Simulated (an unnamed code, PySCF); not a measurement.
# Timings for Si4N2H12: r²SCAN, CCSD(T) and more

Si4N2H12 (SMILES [SiH3]N[SiH2]N([SiH3])[SiH3]) has 18 atoms, and is taken here as neutral and with spin multiplicity 1. A run at the CCSD(T)/def2-SVP level (160 basis functions) took 29 s in the unnamed code, on 4 threads of an Arm Neoverse V1.

Neighbour distances: Si–N 1.74 to 1.76 Å, Si–H 1.49 to 1.50 Å, N–H 1.02 Å. Single points, computed with the unnamed code. Each one ran with 4 threads of an Arm Neoverse V1.

| Method | Basis | Energy (hartree) | Correlation energy (hartree) | Wall time | Notes |
| --- | --- | --- | --- | --- | --- |
| MP2 | def2-TZVPP (398 functions) | −1272.76989 | −0.92994 | 13 s | 22 frozen orbitals |
| CCSD(T) | def2-SVP (160 functions) | −1272.14080 | −0.85537 | 29 s | 22 frozen orbitals |

No cost ratio is given, since the runs differ in settings.

Another geometry was used too. Neighbour distances: Si–N 1.73 to 1.74 Å, Si–H 1.46 to 1.47 Å, N–H 1.01 Å. NMR calculation, computed with PySCF 2.14.0 (with in-house routines). Settings: pcSseg-1 (190 functions); density fitting; PBE0. Result: mean H shielding 27.28 ppm, HOMO–LUMO gap 7.35 eV.

Neighbour distances: Si–N 1.73 to 1.74 Å, Si–H 1.46 to 1.47 Å, N–H 1.01 Å. Single point, computed with the unnamed code. Settings: def2-SVP (160 functions); no search from other starts. r²SCAN-D4 took 2.3 s on 4 threads of an Arm Neoverse V1. Result: energy −1274.16317 hartree.

The CCSD(T)/def2-SVP run was launched with `dft run input.yaml --threads 4 --pin off --max-ram 7830MiB --events-out events.jsonl --progress --plain --runs-dir runs`.

Times are wall-clock times, each measured once on a shared host, where other jobs can slow it. The times of the unnamed code are those of a development build of December 2026. Unless noted, its times include a search for a lower state from other starts. Results belong to these settings; their convergence is not shown here.
